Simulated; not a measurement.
# What PBE and CCSD(T) cost for Si5F3

Si5F3 has 8 atoms, and is taken here as neutral and with spin multiplicity 2. A run at the CCSD(T)/def2-SVP level (132 basis functions) took 52 s, on 4 threads of an Arm Neoverse V2, building on an earlier run.

Neighbour distances: Si–Si 2.17 to 2.39 Å, Si–F 1.63 Å. Single points, run with an electronic-structure code. Settings: unrestricted; no search from other starts; started from an earlier run. Each run used 4 threads of an Arm Neoverse V2.

| Method | Basis | Energy (hartree) | Correlation energy (hartree) | Dipole (D) | Wall time | Notes |
| --- | --- | --- | --- | --- | --- | --- |
| PBE-D4 | def2-TZVP (278 functions) | −1746.25713 | – | 0.66 | 7.0 s | also forces |
| B97M-V | def2-TZVP (278 functions) | −1746.76578 | – | – | 23 s |  |
| r²SCAN-D4 | def2-TZVP (278 functions) | −1746.99148 | – | – | 17 s |  |
| PBE0-D4 | def2-TZVP (278 functions) | −1746.35703 | – | – | 25 s |  |
| r²SCAN0-D4 | def2-TZVP (278 functions) | −1746.91493 | – | – | 30 s |  |
| CCSD(T) | def2-SVP (132 functions) | −1743.31872 | −1.07348 | – | 52 s | 28 frozen orbitals |

No ratio to PBE-D4/def2-TZVP is drawn for the higher levels, since the runs differ in settings.

The CCSD(T)/def2-SVP run was launched with `dft run in.yaml --threads 4 --pin off --events-out ev --progress --plain --max-ram 4787MiB`.

Each time is the wall time of a single run on a shared host, where other jobs can slow it. The times of the program are those of a development build of December 2026. The results hold for the settings shown, and need not be converged.
